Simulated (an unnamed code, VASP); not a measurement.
# What PBE and r²SCAN cost for La2FeCo2C

The system is a crystal of composition La2FeCo2C. A relaxation of cell and atoms at the r²SCAN level (6 atoms, 5×5×5 k mesh) needed 83 min in VASP, with 1 MPI rank on an AMD EPYC (Zen 5).

Starting cell: 6 atoms, space group Immm, edges of 5.764, 4.112 and 5.764 Å, angles of 69.1°, 117.1° and 110.9°, 18.41 Å³ per atom. Relaxation of cell and atoms, computed with VASP 6.6.1. Settings: plane waves to 600 eV with PAW (C, Co, Fe, La); a 5×5×5 k mesh; no spin polarisation. r²SCAN took 83 min with 1 MPI rank on an AMD EPYC (Zen 5). Result: relaxed volume 17.83 Å³/atom, no gap.

The time of r²SCAN includes a first step with PBE, which took 3.0 min.

Starting cell: 6 atoms, space group Immm, edges of 5.851, 4.045 and 5.851 Å, angles of 69.8°, 116.4° and 110.2°, 18.89 Å³ per atom. Relaxation of cell and atoms, run with the unnamed code. Further output: fields on a grid. Settings: plane waves to 420 eV with PAW; a 5×5×5 k mesh; no spin polarisation; PBE. Result: relaxed volume 18.07 Å³/atom, no gap.

Each step of the r²SCAN run was launched with `mpirun -np 1 vasp_std > vasp.out`.

Times are wall-clock times, each measured once on a host shared with other jobs, which makes it rough. Results belong to these settings; their convergence is not shown here.
